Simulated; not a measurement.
# How long does r²SCAN take for C3H10BeSi?

C3H10BeSi (SMILES [BeH][CH2]CC[SiH3]) has 15 atoms, and is taken here as neutral and with spin multiplicity 1. A run at the r²SCAN-D4/def2-SVP level (119 basis functions) took 2.5 s, on 2 threads of an Intel Xeon at 2.7 GHz. Every run below took under ten seconds.

Neighbour distances include: Si–C 1.89 Å, C–C 1.53 to 1.54 Å, Be–C 1.75 Å, Si–H 1.46 to 1.49 Å. Single points, run with an electronic-structure code. Each run used 2 threads of an Intel Xeon at 2.7 GHz.
- r²SCAN-D4 (def2-SVP, 119 functions; no search from other starts): 2.5 s; energy −424.23175 hartree
- HF (STO-3G, 39 functions): 0.23 s; energy −418.08200 hartree

No cost ratio is given, since the runs differ in settings.

The r²SCAN-D4/def2-SVP run was launched with `dft run input.yaml --threads 2 --pin off --max-ram 4350MiB --events-out events.jsonl --progress --plain --runs-dir runs`.

Each time is the wall time of a single run on a host shared with other jobs, which makes it rough. The times of the program are those of a development build of December 2026. Unless noted, its times include a search for a lower state from other starts. The results hold for the settings shown, and need not be converged.
